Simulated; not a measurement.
What BLYP and CCSD(T) cost for C2H8AlN

C2H8AlN has 12 atoms, and is taken here as neutral and with spin multiplicity 1. A run at the CCSD(T)/def2-TZVPP level (247 basis functions) finished in 3.5 min, on 2 threads of an Intel Xeon Platinum 8581C (Emerald Rapids).

Neighbour distances include: Al–N 2.00 Å, Al–C 1.96 Å, C–N 1.53 Å, C–C 1.50 Å. Single points, run with an electronic-structure code. Each run used 2 threads of an Intel Xeon Platinum 8581C (Emerald Rapids).

Method     Basis                       Energy (hartree)  Correlation energy (hartree)  HOMO–LUMO gap (eV)  Dipole (D)  Wall time  Notes
BLYP-D4    def2-TZVPP (247 functions)  −378.20221        –                             4.58                –           1.9 s
revPBE-D4  def2-TZVPP (247 functions)  −378.18302        –                             4.67                –           1.8 s
B97M-V     def2-TZVPP (247 functions)  −378.19606        –                             5.10                –           7.0 s
r²SCAN-D4  def2-TZVPP (247 functions)  −378.14652        –                             5.31                3.33        4.0 s      also forces
BHLYP-D4   def2-TZVPP (247 functions)  −378.17993        –                             8.42                –           2.7 s
HSE06-D4   def2-TZVPP (247 functions)  −377.96645        –                             5.84                –           3.0 s
PBE0-D4    def2-TZVPP (247 functions)  −377.98137        –                             6.60                –           2.7 s
PBE-QIDH   def2-TZVPP (247 functions)  −377.86939        –                             –                   –           5.5 s      8 frozen orbitals
MP2        def2-TZVPD (226 functions)  −377.44029        −0.63728                      –                   –           2.6 s      8 frozen orbitals; density fitting; also forces
RPA@PBE    def2-TZVPP (247 functions)  −377.88873        −1.12675                      –                   –           4.9 s      8 frozen orbitals
CCSD(T)    def2-TZVPP (247 functions)  −377.53399        −0.72809                      –                   –           3.5 min    8 frozen orbitals

At the same numerical settings on the same kind of machine, PBE-QIDH/def2-TZVPP took about 3.0 times as long as BLYP-D4/def2-TZVPP, RPA@PBE/def2-TZVPP about 2.7 times and CCSD(T)/def2-TZVPP about 110 times. No ratio to BLYP-D4/def2-TZVPP is drawn for r²SCAN-D4/def2-TZVPP or MP2/def2-TZVPD, since the runs differ in settings.

The CCSD(T)/def2-TZVPP run was launched with:
    dft run in.yaml --threads 2 --pin off --events-out ev --progress --plain --max-ram 4352MiB

Each time is the wall time of a single run on a host shared with other jobs, which makes it rough. The program was a development build of December 2026, and later builds may differ in speed. Unless noted, its times include a search for a lower state from other starts. The results hold for the settings shown, and need not be converged.
